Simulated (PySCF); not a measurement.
# How long does PBE0 take for C5H6NSe?

C5H6NSe (SMILES [Se-]Cn1cccc1) has 13 atoms, and is taken here with a charge of −1 and with spin multiplicity 1. A TDDFT calculation at the PBE0/def2-SVPD level (209 basis functions) took 33 s in PySCF, on 1 thread of an Arm Neoverse V1.

Neighbour distances: C–Se 1.97 Å, C–N 1.35 to 1.42 Å, C–C 1.37 to 1.41 Å, C–H 1.07 to 1.09 Å. TDDFT calculations with polarisability, run with PySCF 2.14.0 (with in-house routines). Settings: density fitting. Each run used 1 thread of an Arm Neoverse V1.

| Method | Basis | Lowest singlet excitation (eV) | HOMO–LUMO gap (eV) | Wall time | Notes |
| --- | --- | --- | --- | --- | --- |
| HCTH407 | def2-SVPD (209 functions) | 2.63 | 2.61 | 40 s | 1 singlet and 5 triplets |
| KT3 | pcseg-1 (141 functions) | 2.55 | 2.51 | 21 s | 3 singlets; Tamm–Dancoff |
| PBE0 | def2-SVPD (209 functions) | 3.51 | 4.48 | 33 s | 6 singlets and 2 triplets |

No ratio to HCTH407/def2-SVPD is drawn for PBE0/def2-SVPD, since the runs differ in settings.

Times are wall-clock times, each measured once on a host shared with other jobs, which makes it rough. The results hold for the settings shown, and need not be converged.
